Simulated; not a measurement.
# PNH4O: results and run times by method

PNH4O (SMILES [NH3+]P[O-]) has 7 atoms, and is taken here as neutral and with spin multiplicity 1. A run at the r²SCAN-D4/def2-SVP level (66 basis functions) finished in 2.1 s, on 2 threads of an AMD EPYC (Zen 3). Every run below took under ten seconds.

Neighbour distances: P–O 1.46 Å, P–N 2.18 Å, P–H 1.47 Å, N–H 1.01 to 1.02 Å. Single points, computed with an electronic-structure code. Each run used 2 threads of an AMD EPYC (Zen 3).

| Method | Basis | Energy (hartree) | Wall time | Notes |
| --- | --- | --- | --- | --- |
| r²SCAN-D4 | def2-SVP (66 functions) | −473.40705 | 2.1 s | no search from other starts |
| HF | STO-3G (23 functions) | −466.69113 | 0.36 s |  |

No ratio is drawn from the two times, since the runs differ in settings.

The r²SCAN-D4/def2-SVP run was launched with `dft run input.yaml --threads 2 --pin off --max-ram 4350MiB --events-out events.jsonl --progress --plain --runs-dir runs`.

Each time is the wall time of a single run on a shared host, where other jobs can slow it. The program was a development build of December 2026, and later builds may differ in speed. Unless noted, its times include a search for a lower state from other starts. Results belong to these settings; their convergence is not shown here.
